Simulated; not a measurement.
# The cost of calculations on C3H2F6

C3H2F6 (SMILES FC(F)C(F)(F)C(F)F) has 11 atoms, and is taken here as neutral and with spin multiplicity 1. A run at the CCSD(T)/def2-TZVPP level (307 basis functions) took 61 s, on one NVIDIA H100 GPU and 2 threads of an AMD EPYC 7R13 (Zen 3). Every run below took under five minutes.

Neighbour distances: C–F 1.34 to 1.35 Å, C–C 1.53 Å, C–H 1.09 Å. Single points, run with an electronic-structure code. Hardware for each run: one NVIDIA H100 GPU and 2 threads of an AMD EPYC 7R13 (Zen 3).

| Method | Basis | Energy (hartree) | Correlation energy (hartree) | HOMO–LUMO gap (eV) | Dipole (D) | Wall time | Notes |
| --- | --- | --- | --- | --- | --- | --- | --- |
| LDA | def2-TZVPP (307 functions) | −710.06509 | – | 7.84 | – | 8.5 s |  |
| BLYP-D4 | def2-TZVPP (307 functions) | −714.81355 | – | 8.10 | – | 9.0 s |  |
| B97M-V | def2-TZVPP (307 functions) | −714.67231 | – | 8.99 | – | 11 s |  |
| r²SCAN-D4 | def2-TZVPP (307 functions) | −714.58396 | – | 8.80 | 1.46 | 7.0 s | also forces |
| HF | def2-TZVP (291 functions) | −711.70486 | – | – | 1.79 | 26 s | also forces |
| HSE06-D4 | def2-TZVPP (307 functions) | −714.16324 | – | 10.19 | – | 11 s |  |
| PBE0-D4 | def2-TZVPP (307 functions) | −714.19324 | – | 10.99 | – | 8.0 s |  |
| ωB97X-V | def2-TZVPP (307 functions) | −714.66014 | – | 15.78 | – | 14 s |  |
| PBE-QIDH | def2-TZVPP (307 functions) | −714.09728 | – | – | – | 14 s | 9 frozen orbitals |
| MP2 | def2-QZVPP (573 functions) | −713.87469 | −2.13864 | – | – | 21 s | 9 frozen orbitals |
| RPA@PBE | def2-TZVPP (307 functions) | −714.54422 | −2.95422 | – | – | 11 s | 9 frozen orbitals |
| CCSD(T) | def2-TZVPP (307 functions) | −713.74801 | −2.04227 | – | – | 61 s | 9 frozen orbitals |

No ratio to LDA/def2-TZVPP is drawn for the higher levels, because of different settings or a GPU on a shared host.

The CCSD(T)/def2-TZVPP run was launched with `dft run in.yaml --threads 2 --pin off --events-out ev --progress --plain --max-ram 32768MiB --backend cuda --devices 0, --max-vram 18GiB`.

Times are wall-clock times, each measured once on a host shared with other jobs, which makes it rough. Other jobs may have used the GPU too. The times of the program are those of a development build of December 2026. Unless noted, its times include a search for a lower state from other starts. Results belong to these settings; their convergence is not shown here.
